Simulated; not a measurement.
# The cost of calculations on Mg32ZnS32

The system is a supercell of composition Mg32ZnS32. A run at the HSE06 level (65 atoms, 1×1×1 shifted k mesh) finished in 16 s, on one NVIDIA GB200 GPU and 8 threads of an Arm Neoverse V2. Every run below took under a minute.

Cell: 65 atoms, edges of 10.364 Å, angles of 90°, 17.13 Å³ per atom. Single point with forces, populations and analysis of states, run with an electronic-structure code. Settings: plane waves to 420 eV with PAW; a 1×1×1 shifted k mesh; no spin polarisation; symmetry off. HSE06 took 16 s on one NVIDIA GB200 GPU and 8 threads of an Arm Neoverse V2. Result: gap 1.29 eV, largest force 0.220 eV/Å.

Starting cell: 65 atoms, edges of 10.364 Å, angles of 90°, 17.13 Å³ per atom. Its atoms' positions may differ from those above. Relaxation of the atoms, computed with an electronic-structure code. Further output: populations. Settings: plane waves to 420 eV with PAW; a 1×1×1 shifted k mesh; no spin polarisation; symmetry off. PBEsol took 8.1 s on one NVIDIA GB200 GPU and 8 threads of an Arm Neoverse V2. Result: gap 0.80 eV.

The HSE06 run was launched with `dft run in.yaml --threads 8 --pin off --max-ram 118750MiB --runs-dir r --events-out ev --progress --plain --backend cuda --devices 0, --max-vram 170GiB`.

Times are wall-clock times, each measured once on a shared host, where other jobs can slow it. Other jobs may have used the GPU too. The program was a development build of December 2026, and later builds may differ in speed. Gaps lie between the cell's highest filled and lowest empty level on the k mesh. Results belong to these settings; their convergence is not shown here.
